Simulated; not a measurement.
# MnC63: results and run times by method

The system is a supercell of composition MnC63 with a charge of −1 per cell. A run at the HSE06 level (64 atoms, 1×1×1 shifted k mesh) finished in 50 s, on 7 threads of an Arm Neoverse V2. Every run below took under a minute.

Cell: 64 atoms, edges of 7.108 Å, angles of 90°, 5.61 Å³ per atom. Single point with forces, populations and analysis of states, computed with an electronic-structure code. Settings: plane waves to 420 eV with PAW; a 1×1×1 shifted k mesh; no spin polarisation; symmetry off. HSE06 took 50 s on 7 threads of an Arm Neoverse V2. Result: largest force 0.280 eV/Å.

At one k point in this cell, the results of HSE06 may be off.

Starting cell: 64 atoms, edges of 7.108 Å, angles of 90°, 5.61 Å³ per atom. Its atoms' positions may differ from those above. Relaxation of the atoms, computed with an electronic-structure code. Further output: populations. Settings: plane waves to 420 eV with PAW; a 1×1×1 shifted k mesh; no spin polarisation; symmetry off. PBEsol took 13 s on 7 threads of an Arm Neoverse V2. Result: gap 1.66 eV.

The HSE06 run was launched with `dft run in.yaml --threads 7 --pin off --max-ram 13300MiB --runs-dir r --events-out ev --progress --plain`.

Times are wall-clock times, each measured once on a host shared with other jobs, which makes it rough. The program was a development build of December 2026, and later builds may differ in speed. Gaps lie between the cell's highest filled and lowest empty level on the k mesh. The 1×1×1 mesh is coarse, and a denser one would cost more. Results belong to these settings; their convergence is not shown here.
